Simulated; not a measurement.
# How long does r²SCAN take for W4RuGe2?

The system is a crystal of composition W4RuGe2. A run at the r²SCAN level (7 atoms, 8×8×6 k mesh) needed 57 s, on 1 thread of an Intel Xeon at 2.7 GHz.

Cell: 7 atoms, space group Cmmm, edges of 4.855, 4.855 and 5.116 Å, angles of 90°, 90° and 117.4°, 15.30 Å³ per atom. Single points with forces and stress, computed with an electronic-structure code. Settings: an 8×8×6 k mesh; no spin polarisation. Hardware for each run: 1 thread of an Intel Xeon at 2.7 GHz.
- PBE (plane waves to 420 eV with PAW; also bands on a path, DOS, Bader charges, populations and fields on a grid): 3.1 min; no gap, pressure 0.0 GPa, largest force 0.001 eV/Å
- r²SCAN (plane waves to 500 eV with PAW): 57 s; no gap, pressure −5.4 GPa, largest force 0.019 eV/Å

No cost ratio is given, since the runs differ in settings.

The r²SCAN run was launched with `dft run input.yaml --threads 1 --pin off --max-ram 2560MiB --backend cpu --events-out ev --progress --plain --runs-dir out`.

Times are wall-clock times, each measured once on a host shared with other jobs, which makes it rough. The program was a development build of December 2026, and later builds may differ in speed. The results hold for the settings shown, and need not be converged.
